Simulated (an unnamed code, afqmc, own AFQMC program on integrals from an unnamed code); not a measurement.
# InO2: results and run times by method

InO2 has 3 atoms, and is taken here as neutral and with spin multiplicity 2. A run at the CCSDT(Q)/def2-SVP level (54 basis functions) finished in 2.3 min in the unnamed code, on 1 thread of an Intel Xeon Platinum 8375C (Ice Lake).

Neighbour distances: In–O 1.86 Å. No bond of normal length joins InO and O, which come within 2.61 Å. The geometry need not be a minimum. Single points, computed with the unnamed code. Settings: def2-SVP (54 functions); core potential. Hardware for each run: 1 thread of an Intel Xeon Platinum 8375C (Ice Lake).

| Method | Energy (hartree) | Correlation energy (hartree) | Dipole (D) | Wall time | Notes |
| --- | --- | --- | --- | --- | --- |
| PBE | −340.13601 | – | – | 9.0 s | unrestricted |
| r²SCAN | −340.27314 | – | 1.39 | 19 s | unrestricted; also forces |
| HF | −338.67234 | – | – | 12 s | unrestricted |
| B3LYP | −340.33955 | – | – | 3.9 s | unrestricted |
| r²SCAN0 | −340.20345 | – | – | 13 s | unrestricted |
| r²SCANh | −340.24390 | – | – | 7.5 s | unrestricted |
| B2PLYP | −339.85596 | – | – | 17 s | 11 frozen orbitals; unrestricted |
| MP2 | −339.04118 | −0.44437 | – | 6.5 s | 6 frozen orbitals; restricted open-shell; also forces |
| RPA@PBE | −339.20932 | −0.65976 | – | 10 s | 11 frozen orbitals; unrestricted |
| MRCISD+Q(3,3) | −339.03072 | – | – | 8.5 s | frozen core; restricted open-shell |
| CCSD(T) | −339.08081 | −0.48400 | – | 41 s | 6 frozen orbitals; restricted open-shell |
| CCSDT(Q) | −339.05728 | −0.46045 | – | 2.3 min | 11 frozen orbitals; restricted open-shell |

No ratio to PBE is drawn for the higher levels, because of different settings or searches for a lower state. ⟨S²⟩ of the unrestricted determinant reaches 1.85, against 0.75 for a pure spin state. MP2 gives 92 % of the correlation energy of CCSD(T). The T1 diagnostic reaches 0.066, so coupled cluster is less dependable here than usual.

Another geometry was used too. Neighbour distances: In–O 1.86 Å. Single point, run with afqmc (an in-house AFQMC program). Settings: def2-SVP (54 functions); unrestricted; 15 correlated electrons; integrals made beforehand; AFQMC/HF (phaseless, with the HF trial state; statistical error 2.05 millihartree) on one NVIDIA H100 GPU and 2 threads of an AMD EPYC 7R13 (Zen 3). Result: energy −339.09065 hartree.

The CCSDT(Q) run was launched with `dft run in.yaml --threads 1 --pin off --events-out ev --progress --plain --max-ram 2393MiB`.

Each time is the wall time of a single run on a host shared with other jobs, which makes it rough. The times of the unnamed code are those of a development build of December 2026. Unless noted, its times include a search for a lower state from other starts. The results hold for the settings shown, and need not be converged.
